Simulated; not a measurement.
# Timings for C2H4Li: PBE, CCSD(T) and more

C2H4Li has 7 atoms, and is taken here as neutral and with spin multiplicity 2. A run at the CCSD(T)/def2-TZVPP level (137 basis functions) needed 30 s, on 2 threads of an Arm Neoverse V2. Every run below took under a minute.

Neighbour distances: C–C 1.50 Å, Li–C 1.91 Å, C–H 1.10 Å. Single points, run with an electronic-structure code. Settings: def2-TZVPP (137 functions); unrestricted. Hardware for each run: 2 threads of an Arm Neoverse V2.

| Method | Energy (hartree) | Correlation energy (hartree) | Wall time | Notes |
| --- | --- | --- | --- | --- |
| PBE-D4 | −85.93963 | – | 1.9 s |  |
| r²SCAN-D4 | −86.02133 | – | 3.5 s |  |
| B3LYP-D4 | −86.09567 | – | 1.9 s |  |
| PBE0-D4 | −85.95742 | – | 1.8 s |  |
| ωB97M-V | −86.01710 | – | 7.5 s |  |
| CCSD(T) | −85.87807 | −0.41639 | 30 s | 2 frozen orbitals |

No ratio to PBE-D4 is drawn for the higher levels, because of different settings or searches for a lower state.

The CCSD(T) run was launched with `dft run in.yaml --threads 2 --pin off --events-out ev --progress --plain --max-ram 4352MiB`.

Times are wall-clock times, each measured once on a shared host, where other jobs can slow it. The program was a development build of December 2026, and later builds may differ in speed. Unless noted, its times include a search for a lower state from other starts. Results belong to these settings; their convergence is not shown here.
